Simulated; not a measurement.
# C3H4F2O at 11 levels of theory: results, times and hardware

C3H4F2O (SMILES CC(F)=C(O)F) has 10 atoms, and is taken here as neutral and with spin multiplicity 1. A run at the CCSD(T)/def2-TZVPP level (242 basis functions) finished in 3.5 min, on 4 threads of an Arm Neoverse V1. Every run below took under five minutes.

Neighbour distances include: C–F 1.34 to 1.35 Å, C–O 1.33 Å, C–C 1.33 to 1.48 Å, O–H 0.96 Å. Single points, computed with an electronic-structure code. Each run used 4 threads of an Arm Neoverse V1.

| Method | Basis | Energy (hartree) | Correlation energy (hartree) | HOMO–LUMO gap (eV) | Dipole (D) | Wall time | Notes |
| --- | --- | --- | --- | --- | --- | --- | --- |
| BLYP-D4 | def2-TZVPP (242 functions) | −391.70957 | – | 5.01 | – | 1.8 s |  |
| revPBE-D4 | def2-TZVPP (242 functions) | −391.66760 | – | 5.13 | – | 1.8 s |  |
| B97M-V | def2-TZVPP (242 functions) | −391.67791 | – | 5.77 | – | 8.5 s |  |
| r²SCAN-D4 | def2-TZVPP (242 functions) | −391.58536 | – | 5.85 | 1.54 | 4.4 s | also forces |
| HSE06-D4 | def2-TZVPP (242 functions) | −391.34946 | – | 6.63 | – | 3.4 s |  |
| PBE0-D4 | def2-TZVPP (242 functions) | −391.36753 | – | 7.41 | – | 2.7 s |  |
| r²SCAN0-D4 | def2-TZVPP (242 functions) | −391.53235 | – | 7.96 | – | 4.7 s |  |
| PBE-QIDH | def2-TZVPP (242 functions) | −391.30534 | – | – | – | 5.5 s | 6 frozen orbitals |
| MP2 | def2-QZVPP (462 functions) | −391.13469 | −1.31545 | – | – | 22 s | 6 frozen orbitals |
| RPA@PBE | def2-TZVPP (242 functions) | −391.60741 | −1.87572 | – | – | 6.0 s | 6 frozen orbitals |
| CCSD(T) | def2-TZVPP (242 functions) | −391.08663 | −1.28473 | – | – | 3.5 min | 6 frozen orbitals |

On like hardware and at like settings, PBE-QIDH/def2-TZVPP took about 3.0 times as long as BLYP-D4/def2-TZVPP, RPA@PBE/def2-TZVPP about 3.3 times and CCSD(T)/def2-TZVPP about 110 times. No ratio to BLYP-D4/def2-TZVPP is drawn for r²SCAN-D4/def2-TZVPP or MP2/def2-QZVPP, since the runs differ in settings.

The CCSD(T)/def2-TZVPP run was launched with `dft run in.yaml --threads 4 --pin off --events-out ev --progress --plain --max-ram 10444MiB`.

Each time is the wall time of a single run on a host shared with other jobs, which makes it rough. The program was a development build of December 2026, and later builds may differ in speed. Unless noted, its times include a search for a lower state from other starts. The results hold for the settings shown, and need not be converged.
